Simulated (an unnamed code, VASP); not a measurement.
# How long does HSE06 take for TlAs?

The system is a crystal of composition TlAs. A run at the HSE06 level (2 atoms, 6×6×6 k mesh) finished in 84 s in the unnamed code, on 2 threads of an Arm Neoverse V1.

Cell: 2 atoms, space group F-43m, edges of 4.432 Å, angles of 60°, 30.79 Å³ per atom. Single points with forces and stress, run with the unnamed code. Settings: a 6×6×6 k mesh; no spin polarisation.

| Method | Basis | Gap (eV) | Pressure (GPa) | Wall time | Hardware | Notes |
| --- | --- | --- | --- | --- | --- | --- |
| PBE | PAW, 420 eV | none | 1.9 | 0.39 s | 4 threads, AMD EPYC 9R45 (Zen 5) |  |
| r²SCAN | PAW, 500 eV | none | 0.0 | 2.2 s | 2 threads, Arm Neoverse V2 |  |
| HSE06 | PAW, 420 eV | none | −0.4 | 84 s | 2 threads, Arm Neoverse V1 | also bands on a path and fields on a grid |
| PBE0 | PAW, 420 eV | none | −0.6 | 48 s | 2 threads, Arm Neoverse V1 |  |

No ratio to PBE is drawn for r²SCAN, HSE06 or PBE0, since the runs differ in hardware or settings.

The starting cell is the same as above. Relaxation of cell and atoms, run with VASP 6.6.1. Settings: plane waves to 500 eV with PAW (As, Tl_d); a 4×4×4 k mesh; no spin polarisation. HSE06 result: relaxed volume 30.72 Å³/atom, no gap.

Starting cell: 2 atoms, space group F-43m, edges of 4.498 Å, angles of 60°, 32.17 Å³ per atom. Relaxations of cell and atoms, computed with the unnamed code. Settings: a 6×6×6 k mesh; no spin polarisation. Hardware for each run: 2 threads of an Arm Neoverse V1.

| Method | Basis | Relaxed volume (Å³/atom) | Gap (eV) | Wall time |
| --- | --- | --- | --- | --- |
| LDA | PAW, 420 eV | 29.39 | none | 5.0 s |
| r²SCAN | PAW, 500 eV | 30.79 | none | 14 s |

The HSE06 (unnamed code) run was launched with `dft run input.yaml --threads 2 --pin off --max-ram 2211MiB --backend cpu --events-out ev --progress --plain --runs-dir out`.

Each time is the wall time of a single run on a shared host, where other jobs can slow it. The unnamed code was a development build of December 2026, and later builds may differ in speed. The results hold for the settings shown, and need not be converged.
